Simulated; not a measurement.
# What PBEsol and r²SCAN cost for Ga

The system is a crystal of composition Ga. A relaxation of cell and atoms at the r²SCAN level (2 atoms, 12×12×12 k mesh) finished in 23 s, on 1 thread of an Intel Xeon Platinum 8488C (Sapphire Rapids). Every run below took under a minute.

Starting cell: 2 atoms, space group Fd-3m, edges of 4.057 Å, angles of 60°, 23.61 Å³ per atom. Relaxations of cell and atoms, computed with an electronic-structure code. Settings: a 12×12×12 k mesh; no spin polarisation.

| Method | Basis | Relaxed volume (Å³/atom) | Gap (eV) | Wall time | Hardware |
| --- | --- | --- | --- | --- | --- |
| PBEsol | PAW, 420 eV | 23.87 | none | 11 s | 1 thread, Arm Neoverse V2 |
| r²SCAN | PAW, 500 eV | 24.09 | none | 23 s | 1 thread, Intel Xeon Platinum 8488C (Sapphire Rapids) |

No cost ratio is given, since the runs differ in hardware and settings.

The r²SCAN run was launched with `dft run input.yaml --threads 1 --pin off --max-ram 2560MiB --backend cpu --events-out ev --progress --plain --runs-dir out`.

Times are wall-clock times, each measured once on a shared host, where other jobs can slow it. The times of the program are those of a development build of December 2026. Results belong to these settings; their convergence is not shown here.
